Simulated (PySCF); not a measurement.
What LDA and PBE0 cost for C4H5NO

C4H5NO (SMILES N#CC1COC1) has 11 atoms, and is taken here as neutral and with spin multiplicity 1. An NMR calculation at the PBE0/pcSseg-1 level (127 basis functions) finished in 14 s in PySCF, on 1 thread of an Arm Neoverse V1. Every run below took under a minute.

Neighbour distances: C–O 1.43 Å, C–N 1.14 Å, C–C 1.43 to 1.54 Å, C–H 1.09 Å. NMR calculations, computed with PySCF 2.14.0 (with in-house routines). Settings: density fitting. Each run used 1 thread of an Arm Neoverse V1.

Method     Basis                     Mean C shielding (ppm)  Mean H shielding (ppm)  HOMO–LUMO gap (eV)  Wall time  Notes
LDA        pcSseg-1 (127 functions)  103.7                   25.99                   5.11                6.7 s      continuum solvent, acetonitrile
CAM-B3LYP  pcseg-1 (109 functions)   121.4                   27.20                   10.69               11 s
PBE0       pcSseg-1 (127 functions)  111.9                   26.98                   8.24                14 s       also field gradients

No ratio to LDA/pcSseg-1 is drawn for CAM-B3LYP/pcseg-1 or PBE0/pcSseg-1, since the runs differ in settings.

Times are wall-clock times, each measured once on a shared host, where other jobs can slow it. The results hold for the settings shown, and need not be converged.
